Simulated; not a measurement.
# Timings for Ga2AlN3: PBE, HSE06 and more

The system is a crystal of composition Ga2AlN3. A run at the HSE06 level (6 atoms, 6×6×6 k mesh) took 2.9 min, on 4 threads of an Arm Neoverse V1. Every run below took under five minutes.

Cell: 6 atoms, space group Imm2, edges of 5.457 Å, angles of 146.4°, 60° and 131.9°, 11.05 Å³ per atom. Single points with forces, stress and bands on a path, computed with an electronic-structure code. Settings: no spin polarisation. Each run used 4 threads of an Arm Neoverse V1.

| Method | Basis | k mesh | Gap (eV) | Pressure (GPa) | Largest force (eV/Å) | Wall time | Notes |
| --- | --- | --- | --- | --- | --- | --- | --- |
| PBE | PAW, 420 eV | 10×10×10 | 2.48 | 5.7 | 0.092 | 13 s |  |
| r²SCAN | PAW, 500 eV | 10×10×10 | 2.96 | 0.0 | 0.001 | 26 s | also fields on a grid |
| HSE06 | PAW, 420 eV | 6×6×6 | 3.76 | −0.2 | 0.028 | 2.9 min |  |
| PBE0 | PAW, 420 eV | 6×6×6 | 4.46 | −0.4 | 0.029 | 2.8 min |  |

No ratio to PBE is drawn for r²SCAN, HSE06 or PBE0, since the runs differ in settings.

Starting cell: 6 atoms, space group Imm2, edges of 5.511 Å, angles of 146.4°, 60° and 131.9°, 11.38 Å³ per atom. Relaxation of cell and atoms, computed with an electronic-structure code. Settings: plane waves to 500 eV with PAW; an 8×8×8 k mesh; no spin polarisation. r²SCAN took 47 s on 4 threads of an Arm Neoverse V1. Result: relaxed volume 11.05 Å³/atom, gap 2.96 eV.

The HSE06 run was launched with `dft run input.yaml --threads 4 --pin off --max-ram 6451MiB --backend cpu --events-out ev --progress --plain --runs-dir out`.

Times are wall-clock times, each measured once on a shared host, where other jobs can slow it. The times of the program are those of a development build of December 2026. Gaps are read on the k mesh, which can miss the band edges. The results hold for the settings shown, and need not be converged.
